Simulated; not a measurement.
# Np at 4 levels of theory: results, times and hardware

The system is a crystal of composition Np. A run at the B3LYP5-D3(BJ)-ATM level (1 atom, 7×7×7 k mesh) finished in 3.4 min, on 1 thread of an Intel Xeon Platinum 8488C (Sapphire Rapids).

Cell: 1 atom, space group Im-3m, edges of 3.048 Å, angles of 109.5°, 21.81 Å³ per atom. Single points with forces and stress, run with an electronic-structure code. Settings: spin-polarised.

| Method | Basis | k mesh | Gap (eV) | Pressure (GPa) | Net moment (μB) | Wall time | Hardware | Notes |
| --- | --- | --- | --- | --- | --- | --- | --- | --- |
| LDA | all-electron LAPW | 11×11×11 | none | −22.1 | 2.26 | 9.0 s | 2 threads, Intel Xeon 6975P-C (Granite Rapids) |  |
| PBE | all-electron LAPW | 11×11×11 | none | −10.1 | 2.53 | 9.5 s | 2 threads, Intel Xeon 6975P-C (Granite Rapids) |  |
| r²SCAN+U | PAW, 500 eV | 11×11×11 | none | 36.9 | 1.00 | 19 s | 2 threads, Arm Neoverse V2 | U = 4.5 eV on Np; total moment held |
| B3LYP5-D3(BJ)-ATM | PAW, 420 eV | 7×7×7 | none | −3.0 | 3.55 | 3.4 min | 1 thread, Intel Xeon Platinum 8488C (Sapphire Rapids) | also Bader charges and populations |

No ratio to PBE is drawn for r²SCAN+U or B3LYP5-D3(BJ)-ATM, since the runs differ in hardware and settings.

The B3LYP5-D3(BJ)-ATM run was launched with `dft run input.yaml --threads 1 --pin off --max-ram 2560MiB --backend cpu --events-out ev --progress --plain --runs-dir out`.

Times are wall-clock times, each measured once on a host shared with other jobs, which makes it rough. The times of the program are those of a development build of December 2026. With spin, its times can include a search for a lower state. Some runs may not have reached the lowest state. The results hold for the settings shown, and need not be converged.
